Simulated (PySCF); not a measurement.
# Timings for CH10BNOSi2: ωB97X and PBE0

CH10BNOSi2 (SMILES COBN([SiH3])[SiH3]) has 16 atoms, and is taken here as neutral and with spin multiplicity 1. A TDDFT calculation at the PBE0/def2-SVPD level (211 basis functions) finished in 34 s in PySCF, on 1 thread of an AMD EPYC 7R43 (Zen 3).

Neighbour distances include: Si–N 1.76 to 1.77 Å, C–O 1.40 Å, B–O 1.36 Å, B–N 1.43 Å. TDDFT calculation with polarisability, computed with PySCF 2.14.0 (with in-house routines). Settings: def2-SVPD (211 functions); density fitting; continuum solvent, acetone. PBE0 (6 singlets) took 34 s on 1 thread of an AMD EPYC 7R43 (Zen 3). Result: lowest singlet excitation 6.62 eV, HOMO–LUMO gap 7.94 eV.

Another geometry was used too. Neighbour distances include: Si–N 1.76 to 1.77 Å, C–O 1.40 Å, B–O 1.36 Å, B–N 1.42 Å. Single point with fields on a grid, run with PySCF 2.14.0 (with in-house routines). Settings: ma-def2-SVP (166 functions); density fitting. ωB97X-D3(BJ) took 7.5 s on 1 thread of an AMD EPYC 9R45 (Zen 5). Result: energy −777.85584 hartree, HOMO–LUMO gap 11.33 eV, dipole 1.43 D.

Each time is the wall time of a single run on a shared host, where other jobs can slow it. Results belong to these settings; their convergence is not shown here.
